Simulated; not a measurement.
# Al32H2SO48: results and run times by method

The system is a slab of composition Al32H2SO48. A run at the r²SCAN level (83 atoms, 1×1×1 k mesh) took 6.1 s, on one NVIDIA H100 GPU and 4 threads of an AMD EPYC 7R13 (Zen 3). Every run below took under a minute.

Cell: 83 atoms, edges of 9.518, 9.518 and 23.672 Å, angles of 90°, 90° and 120°. Single points with forces, computed with an electronic-structure code. Settings: a 1×1×1 k mesh; no spin polarisation. Hardware for each run: one NVIDIA H100 GPU and 4 threads of an AMD EPYC 7R13 (Zen 3).
- PBE (plane waves to 420 eV with PAW): 15 s; gap 0.10 eV, largest force 6.390 eV/Å
- PBEsol (plane waves to 420 eV with PAW): 5.5 s; gap 0.10 eV, largest force 6.637 eV/Å
- r²SCAN (plane waves to 500 eV with PAW): 6.1 s; gap 0.11 eV, largest force 7.202 eV/Å

No ratio to PBE is drawn for r²SCAN, since the runs differ in settings. The forces show that the atoms are well away from equilibrium.

Each time is the wall time of a single run on a shared host, where other jobs can slow it. Other jobs may have used the GPU too. The times of the program are those of a development build of December 2026. Gaps lie between the cell's highest filled and lowest empty level on the k mesh. The 1×1×1 mesh is coarse, and a denser one would cost more. The results hold for the settings shown, and need not be converged.
